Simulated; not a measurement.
# How long does CCSD(T) take for BGeSiH2Br?

BGeSiH2Br has 6 atoms, and is taken here as neutral and with spin multiplicity 1. A run at the CCSD(T)/def2-SVP level (106 basis functions) finished in 8.7 s, on 2 threads of an Intel Xeon Platinum 8375C (Ice Lake). Every run below took under ten seconds.

Neighbour distances include: Ge–Br 2.52 Å, Si–Br 2.56 Å, Ge–Si 2.34 Å, B–Si 1.95 Å. Single points, run with an electronic-structure code. Each run used 2 threads of an Intel Xeon Platinum 8375C (Ice Lake).
- MP2 (def2-TZVPP, 197 functions; 24 frozen orbitals): 6.9 s; energy −4963.25715 hartree, correlation energy −0.71740 hartree
- CCSD(T) (def2-SVP, 106 functions; 24 frozen orbitals): 8.7 s; energy −4962.49407 hartree, correlation energy −0.66436 hartree

No ratio is drawn from the two times, since the runs differ in settings.

The CCSD(T)/def2-SVP run was launched with `dft run input.yaml --threads 2 --pin off --max-ram 4350MiB --events-out events.jsonl --progress --plain --runs-dir runs`.

Each time is the wall time of a single run on a host shared with other jobs, which makes it rough. The times of the program are those of a development build of December 2026. Unless noted, its times include a search for a lower state from other starts. The results hold for the settings shown, and need not be converged.
